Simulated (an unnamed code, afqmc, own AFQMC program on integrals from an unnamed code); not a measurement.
# The cost of calculations on GeN

GeN has 2 atoms, and is taken here as neutral and with spin multiplicity 2. A run at the CCSDT(Q)/aug-cc-pVDZ level (59 basis functions) finished in 43 s in the unnamed code, on 1 thread of an Intel Xeon 6975P-C (Granite Rapids).

Neighbour distances: Ge–N 1.82 Å. Single points, computed with the unnamed code.

| Method | Basis | Energy (hartree) | Correlation energy (hartree) | Dipole (D) | Wall time | Hardware | Notes |
| --- | --- | --- | --- | --- | --- | --- | --- |
| PBE | aug-cc-pVDZ (59 functions) | −2131.24407 | – | – | 4.1 s | 1 thread, Intel Xeon 6975P-C (Granite Rapids) | unrestricted |
| r²SCAN | aug-cc-pVDZ (59 functions) | −2131.57120 | – | 2.89 | 11 s | 1 thread, Intel Xeon 6975P-C (Granite Rapids) | unrestricted; also forces |
| HF | aug-cc-pVDZ (59 functions) | −2129.71136 | – | – | 4.3 s | 1 thread, Intel Xeon 6975P-C (Granite Rapids) | unrestricted |
| B3LYP | aug-cc-pVDZ (59 functions) | −2131.66308 | – | – | 6.0 s | 1 thread, Intel Xeon 6975P-C (Granite Rapids) | unrestricted |
| r²SCAN0 | aug-cc-pVDZ (59 functions) | −2131.53867 | – | – | 8.0 s | 1 thread, Intel Xeon 6975P-C (Granite Rapids) | unrestricted |
| ωB97M-V | aug-cc-pVDZ (59 functions) | −2131.48728 | – | 3.33 | 13 s | 1 thread, Intel Xeon 6975P-C (Granite Rapids) | unrestricted; also forces |
| B2PLYP | aug-cc-pVDZ (59 functions) | −2131.15154 | – | – | 8.5 s | 1 thread, Intel Xeon 6975P-C (Granite Rapids) | 15 frozen orbitals; unrestricted |
| MP2 | 6-31G (38 functions) | −2129.71342 | −0.37036 | – | 1.8 s | 1 thread, Intel Xeon 6975P-C (Granite Rapids) | no frozen orbitals; restricted open-shell |
| RPA@PBE | aug-cc-pVDZ (59 functions) | −2130.03991 | −0.38395 | – | 6.0 s | 1 thread, Intel Xeon 6975P-C (Granite Rapids) | 15 frozen orbitals; unrestricted |
| MRCISD+Q(7,7) | cc-pVDZ (41 functions) | −2129.92725 | – | – | 1.4 s | 1 thread, Intel Xeon 6975P-C (Granite Rapids) | frozen core; restricted open-shell; no search from other starts; density fitting |
| CCSD(T) | aug-cc-pVDZ (59 functions) | −2147.11099 | −0.28396 | – | 24 s | 1 thread, Intel Xeon 6975P-C (Granite Rapids) | 10 frozen orbitals; restricted open-shell; density fitting; scalar-relativistic; also forces |
| CCSD(T) | aug-cc-pVTZ (105 functions) | −2130.06730 | −0.30456 | – | 28 s | 1 × NVIDIA H100 + 2 threads, AMD EPYC 7R13 (Zen 3) | 15 frozen orbitals; restricted open-shell; also forces |
| CCSDT(Q) | aug-cc-pVDZ (59 functions) | −2129.94866 | −0.26610 | – | 43 s | 1 thread, Intel Xeon 6975P-C (Granite Rapids) | 15 frozen orbitals; restricted open-shell |

No ratio to PBE/aug-cc-pVDZ is drawn for the higher levels, because of different hardware or settings or searches for a lower state. ⟨S²⟩ of the unrestricted determinant reaches 1.45, against 0.75 for a pure spin state. A busy host probably lengthened the run of CCSD(T)/aug-cc-pVTZ.

Another geometry was used too. Neighbour distances: Ge–N 1.74 Å. Single points, computed with the unnamed code.

| Method | Basis | Energy (hartree) | Wall time | Hardware | Notes |
| --- | --- | --- | --- | --- | --- |
| PBE | cc-pVTZ (73 functions) | −2131.32584 | 8.5 s | 1 thread, AMD EPYC 7R43 (Zen 3) | unrestricted |
| full CI | cc-pVDZ (41 functions) | −2129.93403 | 69 s | 1 × NVIDIA H100 + 5 threads, AMD EPYC 7R13 (Zen 3) | 15 frozen orbitals; restricted open-shell |

No cost ratio is given, since the runs differ in hardware and settings.

Another geometry was used too. No bond of normal length joins Ge and N, which come within 5.83 Å. The geometry need not be a minimum. Single point, run with afqmc (an in-house AFQMC program). Settings: cc-pVDZ (41 functions); unrestricted; 9 correlated electrons; integrals made beforehand; AFQMC/HF (phaseless, with the HF trial state; statistical error 0.94 millihartree) on 1 thread of an Arm Neoverse V1. Result: energy −2129.82517 hartree.

The CCSDT(Q)/aug-cc-pVDZ run was launched with `dft run in.yaml --threads 1 --pin off --events-out ev --progress --plain --max-ram 2393MiB`.

Each time is the wall time of a single run on a shared host, where other jobs can slow it. Other jobs may have used the GPU too. The unnamed code was a development build of December 2026, and later builds may differ in speed. Unless noted, its times include a search for a lower state from other starts. The results hold for the settings shown, and need not be converged.
